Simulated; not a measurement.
How long does CCSD(T) take for Si3H8SO?

Si3H8SO (SMILES O[SiH2]S[SiH2][SiH3]) has 13 atoms, and is taken here as neutral and with spin multiplicity 1. A run at the CCSD(T)/def2-TZVPP level (311 basis functions) needed 16 min, on 4 threads of an Arm Neoverse V1.

Neighbour distances include: Si–S 2.14 to 2.15 Å, Si–Si 2.34 Å, Si–O 1.64 Å, Si–H 1.48 to 1.49 Å. Single points, run with an electronic-structure code. Each run used 4 threads of an Arm Neoverse V1.

Method     Basis                       Energy (hartree)  Correlation energy (hartree)  HOMO–LUMO gap (eV)  Dipole (D)  Wall time  Notes
PBE-D4     def2-TZVPP (311 functions)  −1346.17231       –                             4.89                1.59        4.2 s      also forces
r²SCAN-D4  def2-TZVPP (311 functions)  −1346.73495       –                             5.43                1.68        8.5 s      also forces
B3LYP-D4   def2-TZVPP (311 functions)  −1346.98325       –                             6.48                1.69        10 s       also forces
PBE0-D4    def2-TZVPP (311 functions)  −1346.29735       –                             6.87                –           6.5 s
ωB97X-V    def2-TZVPP (311 functions)  −1346.65517       –                             11.17               –           15 s
B2PLYP     def2-TZVPP (311 functions)  −1346.33067       –                             –                   –           9.5 s      21 frozen orbitals
MP2        def2-QZVPP (577 functions)  −1344.93255       −0.85894                      –                   –           38 s       21 frozen orbitals
CCSD(T)    def2-TZVPP (311 functions)  −1344.93111       −0.89964                      –                   –           16 min     21 frozen orbitals

On like hardware and at like settings, r²SCAN-D4/def2-TZVPP took about 2.0 times as long as PBE-D4/def2-TZVPP, and B3LYP-D4/def2-TZVPP about 2.4 times. No ratio to PBE-D4/def2-TZVPP is drawn for the other higher levels, since the runs differ in settings.

The CCSD(T)/def2-TZVPP run was launched with:
    dft run in.yaml --threads 4 --pin off --events-out ev --progress --plain --max-ram 10444MiB

Each time is the wall time of a single run on a shared host, where other jobs can slow it. The program was a development build of December 2026, and later builds may differ in speed. Unless noted, its times include a search for a lower state from other starts. The results hold for the settings shown, and need not be converged.
